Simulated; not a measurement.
# Hf3ZrS8: results and run times by method

The system is a crystal of composition Hf3ZrS8. A run at the r²SCAN level (12 atoms, 4×4×4 k mesh) took 2.7 min, on 4 threads of an Arm Neoverse V1. Every run below took under five minutes.

Cell: 12 atoms, space group P2/m, edges of 6.338, 7.322 and 6.812 Å, angles of 90°, 26.35 Å³ per atom. Single points with forces, stress, bands on a path, DOS and populations, computed with an electronic-structure code. Settings: a 4×4×4 k mesh; no spin polarisation. Each one ran with 4 threads of an Arm Neoverse V1.
- PBE (plane waves to 420 eV with PAW; also fields on a grid): 92 s; gap 1.19 eV, pressure 0.0 GPa, largest force 0.004 eV/Å
- PBEsol (plane waves to 420 eV with PAW): 92 s; gap 1.10 eV, pressure −2.6 GPa, largest force 0.276 eV/Å
- r²SCAN (plane waves to 500 eV with PAW; also fields on a grid): 2.7 min; gap 1.53 eV, pressure −0.9 GPa, largest force 0.164 eV/Å

No ratio to PBE is drawn for r²SCAN, since the runs differ in settings.

The r²SCAN run was launched with `dft run input.yaml --threads 4 --pin off --max-ram 8192MiB --backend cpu --events-out ev --progress --plain --runs-dir out`.

Times are wall-clock times, each measured once on a shared host, where other jobs can slow it. The program was a development build of December 2026, and later builds may differ in speed. Gaps are read on the k mesh, which can miss the band edges. The results hold for the settings shown, and need not be converged.
